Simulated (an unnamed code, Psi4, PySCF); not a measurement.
# The cost of calculations on C3H3

C3H3 (SMILES [CH]=C=C) has 6 atoms, and is taken here as neutral and with spin multiplicity 2. A run at the CCSD(T)/def2-SVPD level (84 basis functions) took 35 s in the unnamed code, on 1 thread of an Arm Neoverse V1.

Neighbour distances: C–C 1.22 to 1.36 Å, C–H 1.06 to 1.08 Å. Single points, computed with the unnamed code. Settings: def2-SVPD (84 functions); unrestricted. Hardware for each run: 1 thread of an Arm Neoverse V1.

| Method | Energy (hartree) | Correlation energy (hartree) | Wall time | Notes |
| --- | --- | --- | --- | --- |
| BLYP | −115.87223 | – | 6.0 s |  |
| PBE | −115.76240 | – | 5.4 s |  |
| r²SCAN | −115.84573 | – | 11 s |  |
| HF | −115.16880 | – | 2.2 s |  |
| B3LYP | −115.92458 | – | 7.5 s |  |
| HSE06 | −115.76602 | – | 7.8 s |  |
| ωB97M-V | −115.85769 | – | 52 s |  |
| B2PLYP | −115.79129 | – | 8.1 s | 3 frozen orbitals |
| MP2 | −115.53070 | −0.36190 | 2.4 s | 3 frozen orbitals |
| RPA@PBE | −115.76576 | −0.62761 | 8.1 s | 3 frozen orbitals |
| CCSD(T) | −115.58838 | −0.41958 | 35 s | 3 frozen orbitals |

No ratio to PBE is drawn for the higher levels, because of different settings or searches for a lower state. ⟨S²⟩ of the unrestricted determinant reaches 0.96, against 0.75 for a pure spin state. MP2 gives 86 % of the correlation energy of CCSD(T).

Neighbour distances at the start: C–C 1.22 to 1.36 Å, C–H 1.06 to 1.08 Å. Geometry optimisations, run with the unnamed code. Settings: def2-TZVPP (135 functions); unrestricted. Each run used 2 threads of an AMD EPYC (Zen 3).

| Method | Energy (hartree) | Correlation energy (hartree) | Dipole (D) | Wall time | Notes |
| --- | --- | --- | --- | --- | --- |
| PBE-D4 | −115.89107 | – | 0.09 | 24 s |  |
| r²SCAN-D4 | −115.97653 | – | 0.16 | 37 s |  |
| B3LYP-D4 | −116.05780 | – | 0.10 | 25 s |  |
| B2PLYP | −115.93918 | – | – | 1.8 min | 3 frozen orbitals |
| MP2 | −115.72360 | −0.42653 | – | 74 s | 3 frozen orbitals |

No ratio to PBE-D4 is drawn for the higher levels, because of different settings or possibly different numbers of steps. ⟨S²⟩ of the unrestricted determinant reaches 0.91, against 0.75 for a pure spin state.

Neighbour distances: C–C 1.22 to 1.36 Å, C–H 1.06 to 1.08 Å. Single points, computed with Psi4 1.11. Settings: def2-SVPD (84 functions); unrestricted.

| Method | Energy (hartree) | Correlation energy (hartree) | Dipole (D) | Notes |
| --- | --- | --- | --- | --- |
| PBE | −115.76240 | – | 0.09 | also forces |
| r²SCAN | −115.84574 | – | 0.15 |  |
| PBE0 | −115.77286 | – | 0.12 | also forces |
| DSD-PBEP86 | −115.65735 | – | – | 3 frozen orbitals; density fitting for correlation |
| MP2 | −115.53070 | −0.36190 | – | 3 frozen orbitals |
| MP3 | −115.55728 | −0.38848 | – | 3 frozen orbitals |
| CCSD | −115.57139 | −0.40259 | – | 3 frozen orbitals |

No ratio to PBE is drawn for the higher levels, since the runs differ in hardware or settings. ⟨S²⟩ of the unrestricted determinant reaches 0.96, against 0.75 for a pure spin state. MP2 gives 90 % of the correlation energy of CCSD. The T1 diagnostic reaches 0.050, so coupled cluster is less dependable here than usual. A busy host probably lengthened the run of CCSD.

The geometry is the same as just above. Single points, run with PySCF 2.14.0. Settings: def2-SVPD (84 functions); unrestricted. Each run used 1 thread of an Arm Neoverse V2.

| Method | Energy (hartree) | Correlation energy (hartree) | Dipole (D) | Notes |
| --- | --- | --- | --- | --- |
| PBE | −115.76240 | – | 0.09 |  |
| r²SCAN | −115.84573 | – | 0.15 |  |
| PBE0 | −115.77286 | – | 0.12 |  |
| B2PLYP | −115.79129 | – | – | 3 frozen orbitals |
| CCSD(T) | −115.58838 | −0.41958 | – | 3 frozen orbitals |

⟨S²⟩ of the unrestricted determinant reaches 0.96, against 0.75 for a pure spin state.

The CCSD(T)/def2-SVPD (unnamed code) run was launched with `dft run input.yaml --threads 1 --pin off --max-ram 3480MiB --events-out events.jsonl --progress --plain --runs-dir runs`.

Each time is the wall time of a single run on a shared host, where other jobs can slow it. The times of the unnamed code are those of a development build of December 2026. Unless noted, its times include a search for a lower state from other starts. The results hold for the settings shown, and need not be converged.
